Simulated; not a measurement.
# What PBE and CCSD(T) cost for C2H7BBrN

C2H7BBrN (SMILES CNBCBr) has 12 atoms, and is taken here as neutral and with spin multiplicity 1. A run at the CCSD(T)/def2-TZVPP level (270 basis functions) took 7.2 min, on 4 threads of an Arm Neoverse V1. Every run below took under ten minutes.

Neighbour distances include: C–Br 1.96 Å, C–N 1.44 Å, B–N 1.39 Å, B–C 1.58 Å. Single points, run with an electronic-structure code. Each one ran with 4 threads of an Arm Neoverse V1.

| Method | Basis | Energy (hartree) | Correlation energy (hartree) | HOMO–LUMO gap (eV) | Dipole (D) | Wall time | Notes |
| --- | --- | --- | --- | --- | --- | --- | --- |
| PBE-D4 | def2-TZVPP (270 functions) | −2733.68250 | – | 4.65 | 2.85 | 3.2 s | also forces |
| r²SCAN-D4 | def2-TZVPP (270 functions) | −2734.17214 | – | 5.17 | 2.89 | 7.0 s | also forces |
| B3LYP-D4 | def2-TZVPP (270 functions) | −2734.34109 | – | 6.40 | 2.84 | 6.5 s | also forces |
| PBE0-D4 | def2-TZVPP (270 functions) | −2733.79602 | – | 6.88 | – | 4.0 s |  |
| ωB97X-V | def2-TZVPP (270 functions) | −2734.00501 | – | 11.39 | – | 11 s |  |
| B2PLYP | def2-TZVPP (270 functions) | −2733.75552 | – | – | – | 8.0 s | 13 frozen orbitals |
| MP2 | def2-QZVPP (527 functions) | −2732.82130 | −1.30018 | – | – | 40 s | 13 frozen orbitals |
| CCSD(T) | def2-TZVPP (270 functions) | −2732.48412 | −1.01990 | – | – | 7.2 min | 13 frozen orbitals |

On like hardware and at like settings, r²SCAN-D4/def2-TZVPP took about 2.2 times as long as PBE-D4/def2-TZVPP, and B3LYP-D4/def2-TZVPP about 2.1 times. No ratio to PBE-D4/def2-TZVPP is drawn for the other higher levels, since the runs differ in settings.

The CCSD(T)/def2-TZVPP run was launched with `dft run in.yaml --threads 4 --pin off --events-out ev --progress --plain --max-ram 10444MiB`.

Each time is the wall time of a single run on a shared host, where other jobs can slow it. The program was a development build of December 2026, and later builds may differ in speed. Unless noted, its times include a search for a lower state from other starts. The results hold for the settings shown, and need not be converged.
